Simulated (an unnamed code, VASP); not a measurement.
# What PBE and B3LYP cost for BiSe

The system is a crystal of composition BiSe. A run at the B3LYP level (2 atoms, 4×4×4 k mesh) finished in 34 s in the unnamed code, on one NVIDIA H100 GPU and 2 threads of an AMD EPYC 7R13 (Zen 3).

Cell: 2 atoms, space group Fm-3m, edges of 4.236 Å, angles of 60°, 26.87 Å³ per atom. Single points with forces and stress, run with the unnamed code. Settings: no spin polarisation.

| Method | Basis | k mesh | Gap (eV) | Pressure (GPa) | Wall time | Hardware | Notes |
| --- | --- | --- | --- | --- | --- | --- | --- |
| PBE | all-electron LAPW | 4×4×4 | none | 6.2 | 3.9 s | 1 thread, Arm Neoverse V1 |  |
| r²SCAN | PAW, 500 eV | 8×8×8 | none | 4.8 | 4.4 s | 2 threads, Intel Xeon 6975P-C (Granite Rapids) | also bands on a path and band characters |
| B3LYP | PAW, 420 eV | 4×4×4 | none | 8.5 | 34 s | 1 × NVIDIA H100 + 2 threads, AMD EPYC 7R13 (Zen 3) |  |
| PBE0 | PAW, 420 eV | 4×4×4 | none | 4.2 | 33 s | 1 × NVIDIA H100 + 2 threads, AMD EPYC 7R13 (Zen 3) |  |
| PBEsol0 | PAW, 420 eV | 4×4×4 | none | 2.0 | 29 s | 1 × NVIDIA H100 + 2 threads, AMD EPYC 7R13 (Zen 3) |  |

No ratio to PBE is drawn for the higher levels, since the runs differ in hardware and settings.

The starting cell is the same as above. Relaxations of cell and atoms, computed with the unnamed code. Settings: plane waves to 420 eV with PAW; no spin polarisation.

| Method | k mesh | Relaxed volume (Å³/atom) | Gap (eV) | Wall time | Hardware |
| --- | --- | --- | --- | --- | --- |
| PBE-D4 | 8×8×8 | 28.12 | none | 3.7 s | 2 threads, Intel Xeon 6975P-C (Granite Rapids) |
| HSE06 | 4×4×4 | 28.46 | none | 49 s | 2 threads, Arm Neoverse V1 |

No ratio is drawn from the two times, since the runs differ in hardware and settings.

The cell is the same as at the start above. Single points, computed with VASP 6.6.1.

| Method | Basis | k mesh | Gap (eV) | Pressure (GPa) | Hardware | Notes |
| --- | --- | --- | --- | --- | --- | --- |
| PBE | PAW (Bi_d_GW, Se_GW), 450 eV | 4×4×4 | none | 5.9 | 1 MPI rank, Intel Xeon 6975P-C (Granite Rapids) | no spin polarisation |
| r²SCAN+SOC | PAW (Bi_d, Se), 550 eV | 6×6×6 | – | 6.3 | 1 MPI rank, Intel Xeon Platinum 8488C (Sapphire Rapids) | noncollinear spin; also populations |
| HSE06 | PAW (Bi_d, Se), 400 eV | 4×4×4 | none | 4.0 | 1 MPI rank, Intel Xeon 6975P-C (Granite Rapids) | no spin polarisation; also fields on a grid |

Starting cell: 2 atoms, space group Fm-3m, edges of 4.339 Å, angles of 60°, 28.89 Å³ per atom. Relaxation of cell and atoms, run with the unnamed code. Settings: plane waves to 500 eV with PAW; a 12×12×12 k mesh; no spin polarisation. r²SCAN took 45 s on 1 thread of an Arm Neoverse V2. Result: relaxed volume 28.74 Å³/atom, no gap.

The r²SCAN (relaxation) run was launched with `dft run input.yaml --threads 1 --pin off --max-ram 2560MiB --backend cpu --events-out ev --progress --plain --runs-dir out`.

Each time is the wall time of a single run on a shared host, where other jobs can slow it. Other jobs may have used the GPU too. The unnamed code was a development build of December 2026, and later builds may differ in speed. The 4×4×4 mesh is coarse, and a denser one would cost more. The results hold for the settings shown, and need not be converged.
